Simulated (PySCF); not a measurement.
[The picture that belongs here is missing.]

Figure 1: C7H5N, SMILES `N#Cc1ccccc1`. Deformation density (molecule less spherical free atoms at the same positions), surfaces at ±0.2 e/Å³; orange: gain, blue: loss.

Method: BLYP/6-31G*; geometry: GFN2-xTB; program: PySCF.

Coordinates in Å:

```
N1      -3.1686   -0.0006    0.0000
C2      -2.0222    0.0003    0.0000
C3      -0.6078    0.0005    0.0000
C4       0.0869    1.2098    0.0000
C5       1.4686    1.2023    0.0000
C6       2.1594   -0.0003    0.0000
C7       1.4688   -1.2020    0.0000
C8       0.0871   -1.2097    0.0000
H9      -0.4618    2.1401    0.0000
H10      2.0096    2.1368    0.0000
H11      3.2392   -0.0006    0.0000
H12      2.0100   -2.1364    0.0000
H13     -0.4614   -2.1402    0.0000
```

**Which bonds collect the most charge, and which the least?**

N1–C2: +0.83 e/Å³ at the bond critical point (bond length 1.15 Å, Mayer order 3.1). C4–H9 and C8–H13: +0.66 e/Å³ at the bond critical point (bond length 1.08 Å, Mayer order 0.9). C6–H11: +0.65 e/Å³ at the bond critical point (bond length 1.08 Å, Mayer order 0.9). C5–H10 and C7–H12: +0.65 e/Å³ at the bond critical point (bond length 1.08 Å, Mayer order 0.9). C4–C5 and C7–C8: +0.61 e/Å³ at the bond critical point (bond length 1.38 Å, Mayer order 1.4). C6–C7 and C5–C6: +0.60 e/Å³ at the bond critical point (bond length 1.39 Å, Mayer order 1.4). C3–C4 and C3–C8: +0.58 e/Å³ at the bond critical point (bond length 1.40 Å, Mayer order 1.4). In all, 2.8 electrons are displaced relative to the promolecule.

**Where do the Hirshfeld charges lie?**

The most positive Hirshfeld charge is on C2 (+0.07 e), the most negative on N1 (−0.22 e).

```
atom  charge (e)
  N1       −0.22
  C2       +0.07
  C3       +0.02
  C4       −0.02
  C5       −0.03
  C6       −0.02
  C7       −0.03
  C8       −0.02
  H9       +0.05
 H10       +0.05
 H11       +0.05
 H12       +0.05
 H13       +0.05
```

The PySCF run behind this (13 atoms in its input) took 38 s (wall time) on one thread of Intel Xeon Platinum 8259CL (Skylake/Cascade Lake). The host was shared with other jobs.
